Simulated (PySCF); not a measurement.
Timings for C2H6AlN: PBE, B3LYP and more

C2H6AlN (SMILES C#[C][AlH2-][NH3+]) has 10 atoms, and is taken here as neutral and with spin multiplicity 1. An NMR calculation at the B3LYP/pcSseg-2 level (235 basis functions) finished in 12 s in PySCF, on 1 thread of an AMD EPYC 9R45 (Zen 5). Every run below took under a minute.

Neighbour distances include: Al–N 2.06 Å, Al–C 1.95 Å, C–C 1.22 Å, Al–H 1.60 Å. NMR calculations, run with PySCF 2.14.0 (with in-house routines). Settings: pcSseg-2 (235 functions); density fitting.

Method  Mean C shielding (ppm)  Mean H shielding (ppm)  HOMO–LUMO gap (eV)  Wall time  Hardware
OPBE    86.2                    28.71                   4.69                19 s       1 thread, AMD EPYC 9R45 (Zen 5)
PBE     77.8                    28.63                   4.58                17 s       1 thread, AMD EPYC 9R45 (Zen 5)
B3LYP   77.0                    28.85                   6.02                12 s       1 thread, AMD EPYC 9R45 (Zen 5)
PBE0    79.8                    28.69                   6.55                38 s       1 thread, AMD EPYC 7R43 (Zen 3)

At the same numerical settings on the same kind of machine, B3LYP took about 0.69 times as long as PBE. A ratio under one can come from fewer iterations or a quieter host. No ratio to PBE is drawn for PBE0, since the runs differ in hardware.

Each time is the wall time of a single run on a host shared with other jobs, which makes it rough. The results hold for the settings shown, and need not be converged.
